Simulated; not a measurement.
# How long does CCSD(T) take for C2H3Se?

C2H3Se (SMILES C=C[Se]) has 6 atoms, and is taken here as neutral and with spin multiplicity 4, which need not be its ground state. A run at the CCSD(T)/cc-pVDZ level (70 basis functions) took 39 s, on 1 thread of an Arm Neoverse V2. Every run below took under five minutes.

Neighbour distances: C–Se 1.85 Å, C–C 1.34 Å, C–H 1.08 to 1.09 Å. Single points, run with an electronic-structure code. Settings: cc-pVDZ (70 functions); unrestricted. Each run used 1 thread of an Arm Neoverse V2.

| Method | Energy (hartree) | Correlation energy (hartree) | Wall time | Notes |
| --- | --- | --- | --- | --- |
| BLYP | −2479.33892 | – | 11 s |  |
| PBE | −2478.87618 | – | 11 s |  |
| r²SCAN | −2479.29070 | – | 23 s |  |
| HF | −2477.14304 | – | 5.7 s |  |
| HSE06 | −2478.96535 | – | 12 s |  |
| PBE0 | −2478.96680 | – | 12 s |  |
| ωB97M-V | −2479.16063 | – | 95 s |  |
| B2PLYP | −2478.82938 | – | 18 s | 11 frozen orbitals |
| MP2 | −2477.48003 | −0.33699 | 6.3 s | 11 frozen orbitals |
| RPA@PBE | −2477.71066 | −0.60508 | 19 s | 11 frozen orbitals |
| CCSD(T) | −2477.53622 | −0.39318 | 39 s | 11 frozen orbitals |

No ratio to PBE is drawn for the higher levels, because of different settings or searches for a lower state. MP2 gives 86 % of the correlation energy of CCSD(T).

The CCSD(T) run was launched with `dft run job.yaml --threads 1 --pin off --max-ram 2610MiB --events-out events.jsonl --progress --plain --runs-dir runs`.

Times are wall-clock times, each measured once on a host shared with other jobs, which makes it rough. The program was a development build of December 2026, and later builds may differ in speed. Unless noted, its times include a search for a lower state from other starts. Results belong to these settings; their convergence is not shown here.
